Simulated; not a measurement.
# What HF and r²SCAN cost for C4H6N2O2S

C4H6N2O2S (SMILES COc1nnsc1OC) has 15 atoms, and is taken here as neutral and with spin multiplicity 1. A run at the r²SCAN-D4/def2-SVP level (160 basis functions) took 2.3 s, on 4 threads of an Arm Neoverse V1.

Neighbour distances include: N–S 1.66 Å, C–S 1.72 Å, C–O 1.33 to 1.42 Å, N–N 1.26 Å. Single points, run with an electronic-structure code. Each one ran with 4 threads of an Arm Neoverse V1.
- r²SCAN-D4 (def2-SVP, 160 functions; no search from other starts): 2.3 s; energy −813.41603 hartree
- HF (STO-3G, 55 functions): 0.26 s; energy −801.39354 hartree

No ratio is drawn from the two times, since the runs differ in settings.

The r²SCAN-D4/def2-SVP run was launched with `dft run input.yaml --threads 4 --pin off --max-ram 7830MiB --events-out events.jsonl --progress --plain --runs-dir runs`.

Times are wall-clock times, each measured once on a shared host, where other jobs can slow it. The program was a development build of December 2026, and later builds may differ in speed. Unless noted, its times include a search for a lower state from other starts. The results hold for the settings shown, and need not be converged.
